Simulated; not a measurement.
# Timings for C7H5Cl3O2RuSn: PBE, PBE0 and more

C7H5Cl3O2RuSn has 19 atoms, and is taken here with a charge of −1 and with spin multiplicity 2. A run at the PBE0-D4/def2-SVP level (262 basis functions) took 36 s, on 4 threads of an Arm Neoverse V1. Every run below took under a minute.

Neighbour distances include: Ru–Sn 2.60 Å, Sn–Cl 2.37 to 2.39 Å, Ru–C 1.87 to 2.28 Å, C–O 1.16 Å. Single points, computed with an electronic-structure code. Settings: def2-SVP (262 functions); unrestricted; no search from other starts; core potential. Each one ran with 4 threads of an Arm Neoverse V1.
- PBE-D4 (started from an earlier run): 17 s; energy −2108.60597 hartree
- r²SCAN-D4 (started from an earlier run): 45 s; energy −2109.42181 hartree
- PBE0-D4: 36 s; energy −2108.67746 hartree

No ratio to PBE-D4 is drawn for r²SCAN-D4 or PBE0-D4, because of different settings or a start from an earlier run. The highest filled level lies above zero in at least one run, where the extra charge is then held only by the finite basis.

The PBE0-D4 run was launched with `dft run in.yaml --threads 4 --pin off --events-out ev --progress --plain --max-ram 6963MiB`.

Each time is the wall time of a single run on a host shared with other jobs, which makes it rough. The program was a development build of December 2026, and later builds may differ in speed. The results hold for the settings shown, and need not be converged.
